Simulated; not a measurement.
# The cost of calculations on CsLu4Zr2

The system is a crystal of composition CsLu4Zr2. A run at the r²SCAN level (7 atoms, 12×12×2 k mesh) needed 56 s, on 1 thread of an Intel Xeon 6975P-C (Granite Rapids). Every run below took under a minute.

Cell: 7 atoms, space group P-3m1, edges of 3.462, 3.462 and 20.604 Å, angles of 90°, 90° and 120°, 30.54 Å³ per atom. Single points with forces and stress, computed with an electronic-structure code. Settings: no spin polarisation. Each run used 1 thread of an Intel Xeon 6975P-C (Granite Rapids).

| Method | Basis | k mesh | Gap (eV) | Pressure (GPa) | Largest force (eV/Å) | Wall time |
| --- | --- | --- | --- | --- | --- | --- |
| PBE | PAW, 420 eV | 6×6×1 | none | 0.0 | 0.018 | 5.1 s |
| r²SCAN | PAW, 500 eV | 12×12×2 | none | 0.1 | 0.064 | 56 s |

No ratio is drawn from the two times, since the runs differ in settings.

The r²SCAN run was launched with `dft run input.yaml --threads 1 --pin off --max-ram 2560MiB --backend cpu --events-out ev --progress --plain --runs-dir out`.

Each time is the wall time of a single run on a shared host, where other jobs can slow it. The program was a development build of December 2026, and later builds may differ in speed. The results hold for the settings shown, and need not be converged.
